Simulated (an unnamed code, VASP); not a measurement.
# How long does HSE06 take for KMnS2?

The system is a crystal of composition KMnS2. A run at the HSE06 level (4 atoms, 4×4×1 k mesh) took 17 min in VASP, with 1 MPI rank on an Intel Xeon Platinum 8488C (Sapphire Rapids).

Cell: 4 atoms, space group R-3m, edges of 3.564, 3.564 and 8.543 Å, angles of 78°, 102° and 120°, 22.81 Å³ per atom. Single point with forces, stress and populations, run with VASP 6.6.1. Settings: plane waves to 400 eV with PAW (K_sv, Mn_pv, S); a 4×4×1 k mesh; spin-polarised; symmetry off. HSE06 took 17 min with 1 MPI rank on an Intel Xeon Platinum 8488C (Sapphire Rapids). Result: no gap, pressure −3.9 GPa, largest force 1.307 eV/Å, net moment 4.01 μB.

The forces show that the atoms are well away from equilibrium. The time of HSE06 includes a first step with PBE, which took 28 s. A busy host probably lengthened the run of HSE06.

Another cell: 4 atoms, space group R-3m, edges of 7.212 Å, angles of 30.4°, 21.33 Å³ per atom. Single point with forces, stress and populations, computed with the unnamed code. Settings: plane waves to 420 eV with PAW; a 6×6×6 k mesh; spin-polarised; PBE+U (U = 5 eV on Mn). Result: no gap, pressure 3.1 GPa, largest force 0.588 eV/Å, net moment 4.00 μB.

The forces show that the atoms are well away from equilibrium.

Each step of the HSE06 run was launched with `mpirun -np 1 vasp_std > vasp.out`.

Times are wall-clock times, each measured once on a host shared with other jobs, which makes it rough. The 4×4×1 mesh is coarse, and a denser one would cost more. The results hold for the settings shown, and need not be converged.
